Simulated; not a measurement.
# What PBE and HSE06 cost for Si17PN24

The system is a supercell of composition Si17PN24 with a charge of +1 per cell. A run at the HSE06 level (42 atoms, 1×1×1 shifted k mesh) took 27 s, on 8 threads of an Intel Xeon Platinum 8259CL (Cascade Lake), building on an earlier run. Every run below took under a minute.

Cell: 42 atoms, edges of 7.663, 7.663 and 8.778 Å, angles of 90°, 90° and 120°, 10.63 Å³ per atom. Single points with forces, run with an electronic-structure code. Settings: no spin polarisation. Hardware for each run: 8 threads of an Intel Xeon Platinum 8259CL (Cascade Lake).

| Method | Basis | k mesh | Gap (eV) | Largest force (eV/Å) | Wall time | Notes |
| --- | --- | --- | --- | --- | --- | --- |
| PBE | PAW (an earlier set), 420 eV | 2×2×2 shifted | 4.52 | 0.182 | 10 s | started from an earlier run; also populations and analysis of states |
| r²SCAN | PAW (an earlier set), 500 eV | 1×1×1 shifted | 5.35 | 0.125 | 6.2 s |  |
| HSE06 | PAW (an earlier set), 420 eV | 1×1×1 shifted | 6.26 | 0.227 | 27 s | started from an earlier run; also populations and analysis of states |

No ratio to PBE is drawn for r²SCAN or HSE06, since the runs differ in settings.

The HSE06 run was launched with `dft run input.yaml --threads 8 --pin off --max-ram 18841MiB --backend cpu --events-out ev --progress --plain --runs-dir out`.

Each time is the wall time of a single run on a host shared with other jobs, which makes it rough. The program was a development build of December 2026, and later builds may differ in speed. Gaps lie between the cell's highest filled and lowest empty level on the k mesh. The 1×1×1 mesh is coarse, and a denser one would cost more. Results belong to these settings; their convergence is not shown here.
